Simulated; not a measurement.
# Ge4H5: results and run times by method

Ge4H5 has 9 atoms, and is taken here with a charge of +1 and with spin multiplicity 1. A run at the PBE0-D4/def2-TZVP level (222 basis functions) finished in 6.5 s, on 4 threads of an Arm Neoverse V1. Every run below took under ten seconds.

Neighbour distances: Ge–Ge 2.44 to 2.45 Å, Ge–H 1.54 to 1.56 Å. Single points, run with an electronic-structure code. Settings: def2-TZVP (222 functions); no search from other starts. Each run used 4 threads of an Arm Neoverse V1.

| Method | Energy (hartree) | HOMO–LUMO gap (eV) | Wall time | Notes |
| --- | --- | --- | --- | --- |
| PBE-D4 | −8309.48145 | 0.87 | 3.1 s | started from an earlier run |
| CAM-B3LYP-D4 | −8311.19022 | 4.12 | 8.5 s | started from an earlier run |
| PBE0-D4 | −8309.68324 | 2.19 | 6.5 s |  |

No ratio to PBE-D4 is drawn for CAM-B3LYP-D4 or PBE0-D4, because of different settings or a start from an earlier run.

The PBE0-D4 run was launched with `dft run in.yaml --threads 4 --pin off --events-out ev --progress --plain --max-ram 4787MiB`.

Each time is the wall time of a single run on a host shared with other jobs, which makes it rough. The times of the program are those of a development build of December 2026. Results belong to these settings; their convergence is not shown here.
